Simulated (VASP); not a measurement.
TiHg2 at 2 levels of theory: results, times and hardware

The system is a crystal of composition TiHg2. A relaxation of cell and atoms at the r²SCAN level (3 atoms, 6×6×6 k mesh) took 13 min in VASP, with 1 MPI rank on an Intel Xeon Platinum 8375C (Ice Lake).

Starting cell: 3 atoms, space group Fm-3m, edges of 4.474 Å, angles of 60°, 21.10 Å³ per atom. Relaxations of cell and atoms, run with VASP 6.6.1. Settings: a 6×6×6 k mesh; no spin polarisation.

Method  Basis                          Relaxed volume (Å³/atom)  Gap (eV)  Wall time  Hardware
PBE     PAW (Hg, Ti_sv), 500 eV        23.23                     none      58 s       1 MPI rank, Intel Xeon
r²SCAN  PAW (Hg_sv_GW, Ti_sv), 600 eV  22.38                     none      13 min     1 MPI rank, Intel Xeon Platinum 8375C (Ice Lake)

No cost ratio is given, since the runs differ in hardware and settings. The time of r²SCAN includes a first relaxation with PBE, which took 6.8 min.

Each step of the r²SCAN run was launched with:
    mpirun -np 1 vasp_std > vasp.out

Times are wall-clock times, each measured once on a shared host, where other jobs can slow it. The results hold for the settings shown, and need not be converged.
